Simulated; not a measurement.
# How long does HSE06 take for Zr32NO63?

The system is a supercell of composition Zr32NO63. A run at the HSE06 level (96 atoms, 1×1×1 k mesh) took 3.4 min, on 8 threads of an Intel Xeon 6975P-C (Granite Rapids), building on an earlier run. Every run below took under five minutes.

Cell: 96 atoms, edges of 10.241, 10.241 and 10.568 Å, angles of 90°, 11.55 Å³ per atom. Single points with forces, run with an electronic-structure code. Settings: a 1×1×1 k mesh; spin-polarised; total moment held. Each run used 8 threads of an Intel Xeon 6975P-C (Granite Rapids).
- PBE (plane waves to 420 eV with PAW (an earlier set); started from an earlier run): 5.2 s; gap 1.07 eV, largest force 0.034 eV/Å, net moment 1.00 μB
- r²SCAN (plane waves to 500 eV with PAW (an earlier set)): 19 s; gap 1.73 eV, largest force 0.179 eV/Å, net moment 1.00 μB
- HSE06 (plane waves to 420 eV with PAW (an earlier set); started from an earlier run; also populations, field gradients and analysis of states): 3.4 min; gap 2.79 eV, largest force 0.311 eV/Å, net moment 1.00 μB

No ratio to PBE is drawn for r²SCAN or HSE06, since the runs differ in settings. The gap is 1.72 eV wider with HSE06 than with PBE.

Another structure of this composition, at the start: 96 atoms, edges of 10.513, 10.100 and 10.141 Å, angles of 90°, 11.22 Å³ per atom. Relaxation of the atoms, run with an electronic-structure code. Further output: populations and analysis of states. Settings: plane waves to 420 eV with PAW; a 1×1×1 shifted k mesh; spin-polarised; symmetry off. HSE06 took 2.1 min on one NVIDIA GB200 GPU and 8 threads of an Arm Neoverse V2. Result: gap 2.34 eV, net moment 1.00 μB.

The HSE06 (single point) run was launched with `dft run input.yaml --threads 8 --pin off --max-ram 19783MiB --backend cpu --events-out ev --progress --plain --runs-dir out`.

Times are wall-clock times, each measured once on a shared host, where other jobs can slow it. Other jobs may have used the GPU too. The times of the program are those of a development build of December 2026. With spin, its times can include a search for a lower state. Gaps lie between the cell's highest filled and lowest empty level on the k mesh. Results belong to these settings; their convergence is not shown here.
